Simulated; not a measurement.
How long does CCSD(T) take for Si4H12O4?

Si4H12O4 has 20 atoms, and is taken here as neutral and with spin multiplicity 1. A run at the CCSD(T)/def2-TZVPP level (460 basis functions) finished in 35 s, on one NVIDIA H100 GPU and 4 threads of an AMD EPYC 7R13 (Zen 3). Every run below took under a minute.

Neighbour distances: Si–O 1.61 to 1.65 Å, Si–H 1.47 to 1.49 Å, O–H 0.96 to 0.97 Å. No bond of normal length joins Si3H8O3 and SiH4O, which come within 1.87 Å. The geometry need not be a minimum. Single points, run with an electronic-structure code.

Method     Basis                       Energy (hartree)  Correlation energy (hartree)  HOMO–LUMO gap (eV)  Wall time  Hardware                                            Notes
BLYP-D4    def2-TZVPP (460 functions)  −1466.49448       –                             –                   3.0 s      1 × NVIDIA H100 + 4 threads, AMD EPYC 7R13 (Zen 3)
PBE-D4     def2-TZVPP (460 functions)  −1465.59805       –                             –                   2.0 s      1 × NVIDIA H100 + 4 threads, AMD EPYC 7R13 (Zen 3)
B97M-V     def2-TZVPP (460 functions)  −1466.15142       –                             –                   4.5 s      1 × NVIDIA H100 + 4 threads, AMD EPYC 7R13 (Zen 3)
r²SCAN-D4  def2-TZVPP (460 functions)  −1466.28777       –                             –                   3.1 s      1 × NVIDIA H100 + 4 threads, AMD EPYC 7R13 (Zen 3)
HF         STO-3G (68 functions)       −1444.87110       –                             –                   0.35 s     4 threads, AMD EPYC 7R13 (Zen 3)
B3LYP-D4   def2-TZVPP (460 functions)  −1466.66712       –                             –                   3.1 s      1 × NVIDIA H100 + 4 threads, AMD EPYC 7R13 (Zen 3)
PBE0-D4    def2-TZVPP (460 functions)  −1465.72634       –                             8.33                3.3 s      1 × NVIDIA H100 + 4 threads, AMD EPYC 7R13 (Zen 3)
ωB97M-V    def2-TZVPP (460 functions)  −1466.34890       –                             –                   6.5 s      1 × NVIDIA H100 + 4 threads, AMD EPYC 7R13 (Zen 3)
B2PLYP     def2-TZVPP (460 functions)  −1465.86362       –                             –                   6.0 s      1 × NVIDIA H100 + 4 threads, AMD EPYC 7R13 (Zen 3)  24 frozen orbitals
MP2        def2-QZVPP (868 functions)  −1464.29099       −1.57485                      –                   8.5 s      1 × NVIDIA H100 + 4 threads, AMD EPYC 7R13 (Zen 3)  24 frozen orbitals
RPA@PBE    def2-TZVPP (460 functions)  −1464.97873       −2.43674                      –                   3.8 s      1 × NVIDIA H100 + 4 threads, AMD EPYC 7R13 (Zen 3)  24 frozen orbitals
CCSD(T)    def2-TZVPP (460 functions)  −1464.24816       −1.58559                      –                   35 s       1 × NVIDIA H100 + 4 threads, AMD EPYC 7R13 (Zen 3)  24 frozen orbitals

No ratio to PBE-D4/def2-TZVPP is drawn for the higher levels, because of different settings or a GPU on a shared host.

The CCSD(T)/def2-TZVPP run was launched with:
    dft run in.yaml --threads 4 --pin off --events-out ev --progress --plain --max-ram 63488MiB --backend cuda --devices 0, --max-vram 37GiB

Each time is the wall time of a single run on a host shared with other jobs, which makes it rough. Other jobs may have used the GPU too. The program was a development build of December 2026, and later builds may differ in speed. Unless noted, its times include a search for a lower state from other starts. Results belong to these settings; their convergence is not shown here.
